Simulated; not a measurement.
# CuNH at 12 levels of theory: results, times and hardware

CuNH has 3 atoms, and is taken here as neutral and with spin multiplicity 4, which need not be its ground state. A run at the CCSD(T)/def2-QZVPP level (187 basis functions) took 37 s, on one NVIDIA H100 GPU and 2 threads of an AMD EPYC 7R13 (Zen 3). Every run below took under a minute.

Neighbour distances: Cu–N 1.81 Å, N–H 1.03 Å. Single points, computed with an electronic-structure code.

| Method | Basis | Energy (hartree) | Correlation energy (hartree) | Wall time | Hardware | Notes |
| --- | --- | --- | --- | --- | --- | --- |
| BLYP | def2-QZVPP (187 functions) | −1695.89282 | – | 16 s | 1 × NVIDIA H100 + 2 threads, AMD EPYC 7R13 (Zen 3) | unrestricted |
| PBE | def2-QZVPP (187 functions) | −1695.49588 | – | 17 s | 1 × NVIDIA H100 + 2 threads, AMD EPYC 7R13 (Zen 3) | unrestricted |
| B97M-V | def2-QZVPP (187 functions) | −1695.44423 | – | 18 s | 1 × NVIDIA H100 + 2 threads, AMD EPYC 7R13 (Zen 3) | unrestricted |
| r²SCAN | def2-QZVPP (187 functions) | −1695.76155 | – | 18 s | 1 × NVIDIA H100 + 2 threads, AMD EPYC 7R13 (Zen 3) | unrestricted |
| HF | def2-QZVPP (187 functions) | −1693.95443 | – | 43 s | 1 thread, AMD EPYC 7R13 (Zen 3) | unrestricted |
| B3LYP | def2-QZVPP (187 functions) | −1695.84672 | – | 9.0 s | 1 × NVIDIA H100 + 2 threads, AMD EPYC 7R13 (Zen 3) | unrestricted |
| PBE0 | def2-QZVPP (187 functions) | −1695.48399 | – | 11 s | 1 × NVIDIA H100 + 2 threads, AMD EPYC 7R13 (Zen 3) | unrestricted |
| ωB97M-V | def2-QZVPP (187 functions) | −1695.67164 | – | 15 s | 1 × NVIDIA H100 + 2 threads, AMD EPYC 7R13 (Zen 3) | unrestricted |
| B2PLYP | def2-QZVPP (187 functions) | −1695.46447 | – | 13 s | 1 × NVIDIA H100 + 2 threads, AMD EPYC 7R13 (Zen 3) | 10 frozen orbitals; unrestricted |
| MP2 | def2-SVP (50 functions) | −1693.94331 | −0.35477 | 12 s | 1 thread, Arm Neoverse V1 | 10 frozen orbitals; restricted open-shell; also forces |
| RPA@PBE | def2-SVP (50 functions) | −1694.15051 | −0.64301 | 12 s | 1 thread, Arm Neoverse V1 | 10 frozen orbitals; unrestricted |
| CCSD(T) | def2-QZVPP (187 functions) | −1694.59217 | −0.68241 | 37 s | 1 × NVIDIA H100 + 2 threads, AMD EPYC 7R13 (Zen 3) | 10 frozen orbitals; unrestricted |

No ratio to PBE/def2-QZVPP is drawn for the higher levels, because of different hardware or settings or searches for a lower state. Some correlated runs don't start from the lowest Hartree–Fock determinant. The T1 diagnostic reaches 0.075, so coupled cluster is less dependable here than usual. A busy host probably lengthened several of these runs.

The CCSD(T)/def2-QZVPP run was launched with `dft run in.yaml --threads 2 --pin off --events-out ev --progress --plain --max-ram 24576MiB --backend cuda --devices 0, --max-vram 18GiB`.

Each time is the wall time of a single run on a host shared with other jobs, which makes it rough. Other jobs may have used the GPU too. The times of the program are those of a development build of December 2026. Unless noted, its times include a search for a lower state from other starts. The results hold for the settings shown, and need not be converged.
